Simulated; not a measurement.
What PBE and CCSD(T) cost for CH7BGeO

CH7BGeO (SMILES [BH2][GeH2][O]C) has 11 atoms, and is taken here as neutral and with spin multiplicity 1. A run at the CCSD(T)/def2-TZVPP level (239 basis functions) needed 2.8 min, on 4 threads of an Arm Neoverse V1. Every run below took under five minutes.

Neighbour distances include: Ge–O 1.79 Å, B–Ge 2.05 Å, C–O 1.40 Å, Ge–H 1.55 Å. Single points, run with an electronic-structure code. Hardware for each run: 4 threads of an Arm Neoverse V1.

Method     Basis                       Energy (hartree)  Correlation energy (hartree)  HOMO–LUMO gap (eV)  Dipole (D)  Wall time  Notes
PBE-D4     def2-TZVPP (239 functions)  −2218.90867       –                             2.51                0.80        2.7 s      also forces
r²SCAN-D4  def2-TZVPP (239 functions)  −2219.31873       –                             3.18                0.84        6.0 s      also forces
B3LYP-D4   def2-TZVPP (239 functions)  −2219.48253       –                             4.61                0.87        4.4 s      also forces
PBE0-D4    def2-TZVPP (239 functions)  −2218.98121       –                             5.06                –           3.3 s
ωB97X-V    def2-TZVPP (239 functions)  −2219.18044       –                             9.74                –           8.5 s
B2PLYP     def2-TZVPP (239 functions)  −2218.92456       –                             –                   –           5.5 s      12 frozen orbitals
MP2        def2-QZVPP (470 functions)  −2218.00779       −1.07370                      –                   –           31 s       12 frozen orbitals
CCSD(T)    def2-TZVPP (239 functions)  −2217.72651       −0.84140                      –                   –           2.8 min    12 frozen orbitals

On like hardware and at like settings, r²SCAN-D4/def2-TZVPP took about 2.3 times as long as PBE-D4/def2-TZVPP, and B3LYP-D4/def2-TZVPP about 1.6 times. No ratio to PBE-D4/def2-TZVPP is drawn for the other higher levels, since the runs differ in settings.

The CCSD(T)/def2-TZVPP run was launched with:
    dft run in.yaml --threads 4 --pin off --events-out ev --progress --plain --max-ram 10444MiB

Times are wall-clock times, each measured once on a shared host, where other jobs can slow it. The times of the program are those of a development build of December 2026. Unless noted, its times include a search for a lower state from other starts. Results belong to these settings; their convergence is not shown here.
